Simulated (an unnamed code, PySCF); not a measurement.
How long does CCSD(T) take for C4H3BF2S?

C4H3BF2S (SMILES FB(F)c1cccs1) has 11 atoms, and is taken here as neutral and with spin multiplicity 1. A run at the CCSD(T)/def2-SVP level (131 basis functions) finished in 20 s in the unnamed code, on 4 threads of an Arm Neoverse V1.

Neighbour distances include: C–S 1.71 to 1.73 Å, B–F 1.32 Å, C–C 1.38 to 1.41 Å, B–C 1.53 Å. Single points, run with the unnamed code. Each one ran with 4 threads of an Arm Neoverse V1.

Method   Basis                       Energy (hartree)  Correlation energy (hartree)  Wall time  Notes
MP2      def2-TZVPP (301 functions)  −775.99682        −1.38674                      7.2 s      12 frozen orbitals
CCSD(T)  def2-SVP (131 functions)    −775.18815        −1.16715                      20 s       12 frozen orbitals

No ratio is drawn from the two times, since the runs differ in settings.

Another geometry was used too. Neighbour distances include: C–S 1.71 to 1.74 Å, B–F 1.32 Å, C–C 1.36 to 1.40 Å, B–C 1.53 Å. TDDFT calculation with polarisability, computed with PySCF 2.14.0 (with in-house routines). Settings: def2-SVPD (197 functions); density fitting; PBE0 (6 singlets and 2 triplets). Result: lowest singlet excitation 5.20 eV, HOMO–LUMO gap 5.87 eV.

Neighbour distances include: C–S 1.71 to 1.74 Å, B–F 1.32 Å, C–C 1.36 to 1.40 Å, B–C 1.53 Å. Single point, run with the unnamed code. Settings: def2-SVP (131 functions); no search from other starts. r²SCAN-D4 took 1.7 s on 4 threads of an Arm Neoverse V1. Result: energy −776.46697 hartree.

The CCSD(T)/def2-SVP run was launched with:
    dft run input.yaml --threads 4 --pin off --max-ram 7830MiB --events-out events.jsonl --progress --plain --runs-dir runs

Times are wall-clock times, each measured once on a host shared with other jobs, which makes it rough. The unnamed code was a development build of December 2026, and later builds may differ in speed. Unless noted, its times include a search for a lower state from other starts. The results hold for the settings shown, and need not be converged.
